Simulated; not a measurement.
# How long does r²SCAN take for BeCu2SnS4?

The system is a crystal of composition BeCu2SnS4. A run at the r²SCAN level (8 atoms, 8×8×8 k mesh) took 67 s, on 2 threads of an Arm Neoverse V1. Every run below took under five minutes.

Cell: 8 atoms, space group I-4, edges of 6.427 Å, angles of 131.2°, 131.2° and 71.4°, 18.36 Å³ per atom. Single points with forces, stress and bands on a path, computed with an electronic-structure code. Settings: an 8×8×8 k mesh; no spin polarisation. Hardware for each run: 2 threads of an Arm Neoverse V1.

| Method | Basis | Gap (eV) | Pressure (GPa) | Largest force (eV/Å) | Wall time |
| --- | --- | --- | --- | --- | --- |
| PBE | PAW, 420 eV | 0.61 | 2.0 | 0.226 | 36 s |
| r²SCAN | PAW, 500 eV | 0.89 | 0.0 | 0.002 | 67 s |

No ratio is drawn from the two times, since the runs differ in settings.

Starting cell: 8 atoms, space group I-4, edges of 6.388 Å, angles of 131.4°, 131.4° and 71.2°, 17.96 Å³ per atom. Relaxation of cell and atoms, run with an electronic-structure code. Settings: plane waves to 500 eV with PAW; a 6×6×6 k mesh; no spin polarisation. r²SCAN+rVV10 took 71 s on 4 threads of an Arm Neoverse V2. Result: relaxed volume 18.16 Å³/atom, gap 0.91 eV.

The r²SCAN run was launched with `dft run input.yaml --threads 2 --pin off --max-ram 3686MiB --backend cpu --events-out ev --progress --plain --runs-dir out`.

Times are wall-clock times, each measured once on a host shared with other jobs, which makes it rough. The times of the program are those of a development build of December 2026. Gaps are read on the k mesh, which can miss the band edges. The results hold for the settings shown, and need not be converged.
